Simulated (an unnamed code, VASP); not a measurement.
# The cost of calculations on ScTlBr4

The system is a crystal of composition ScTlBr4. A relaxation of cell and atoms at the r²SCAN+rVV10 level (6 atoms, 4×4×4 k mesh) needed 2.8 min in the unnamed code, on 2 threads of an AMD EPYC 7R13 (Zen 3).

Starting cell: 6 atoms, space group I-4, edges of 6.709 Å, angles of 104.9°, 104.9° and 119°, 37.92 Å³ per atom. Relaxation of cell and atoms, computed with the unnamed code. Settings: plane waves to 500 eV with PAW; a 4×4×4 k mesh; no spin polarisation. r²SCAN+rVV10 took 2.8 min on 2 threads of an AMD EPYC 7R13 (Zen 3). Result: relaxed volume 34.19 Å³/atom, gap 3.91 eV.

The cell is the same as at the start above. Single point with forces and stress, run with VASP 6.6.1. Settings: plane waves to 500 eV with PAW (Br, Sc_sv, Tl_d); a 6×6×6 k mesh; no spin polarisation; PBEsol. Result: gap 3.56 eV, pressure 0.0 GPa, largest force 0.023 eV/Å.

The r²SCAN+rVV10 run was launched with `dft run input.yaml --threads 2 --pin off --max-ram 29491MiB --backend cpu --events-out ev --progress --plain --runs-dir out`.

Times are wall-clock times, each measured once on a host shared with other jobs, which makes it rough. The times of the unnamed code are those of a development build of December 2026. Gaps are read on the k mesh, which can miss the band edges. The results hold for the settings shown, and need not be converged.
